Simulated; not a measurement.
# TiCo2Sn: results and run times by method

The system is a crystal of composition TiCo2Sn. A relaxation of cell and atoms at the r²SCAN level (4 atoms, 14×14×14 k mesh) finished in 3.5 min, on 1 thread of an Intel Xeon Platinum 8259CL (Cascade Lake).

Starting cell: 4 atoms, space group Fm-3m, edges of 4.286 Å, angles of 60°, 13.92 Å³ per atom. Relaxations of cell and atoms, run with an electronic-structure code. Further output: populations. Settings: a 14×14×14 k mesh; spin-polarised.
- PBE (plane waves to 420 eV with PAW): 95 s on 1 thread of an Intel Xeon Platinum 8375C (Ice Lake); relaxed volume 14.12 Å³/atom, no gap, net moment 2.00 μB
- r²SCAN (plane waves to 500 eV with PAW): 3.5 min on 1 thread of an Intel Xeon Platinum 8259CL (Cascade Lake); relaxed volume 13.88 Å³/atom, no gap, net moment 2.00 μB

No cost ratio is given, since the runs differ in hardware and settings.

The r²SCAN run was launched with `dft run input.yaml --threads 1 --pin off --max-ram 2560MiB --backend cpu --events-out ev --progress --plain --runs-dir out`.

Times are wall-clock times, each measured once on a host shared with other jobs, which makes it rough. The program was a development build of December 2026, and later builds may differ in speed. With spin, its times can include a search for a lower state. Some runs may not have reached the lowest state. Results belong to these settings; their convergence is not shown here.
